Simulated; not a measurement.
# NbSiN3: results and run times by method

The system is a crystal of composition NbSiN3. A run at the r²SCAN level (10 atoms, 6×6×6 k mesh) needed 2.4 min, on 1 thread of an Intel Xeon at 2.5 GHz (Skylake/Cascade Lake).

Cell: 10 atoms, space group P2_1, edges of 5.748, 5.160 and 5.867 Å, angles of 90°, 117.8° and 90°, 15.40 Å³ per atom. Single points with forces and stress, run with an electronic-structure code. Settings: a 6×6×6 k mesh; no spin polarisation. Each run used 1 thread of an Intel Xeon at 2.5 GHz (Skylake/Cascade Lake).

| Method | Basis | Gap (eV) | Pressure (GPa) | Largest force (eV/Å) | Wall time | Notes |
| --- | --- | --- | --- | --- | --- | --- |
| PBE | PAW, 420 eV | 1.77 | 0.0 | 0.011 | 11 min | also bands on a path, DOS, Bader charges, populations and fields on a grid |
| r²SCAN | PAW, 500 eV | 2.06 | −3.3 | 0.232 | 2.4 min |  |

No cost ratio is given, since the runs differ in settings.

The r²SCAN run was launched with `dft run input.yaml --threads 1 --pin off --max-ram 2560MiB --backend cpu --events-out ev --progress --plain --runs-dir out`.

Times are wall-clock times, each measured once on a host shared with other jobs, which makes it rough. The times of the program are those of a development build of December 2026. Gaps are read on the k mesh, which can miss the band edges. Results belong to these settings; their convergence is not shown here.
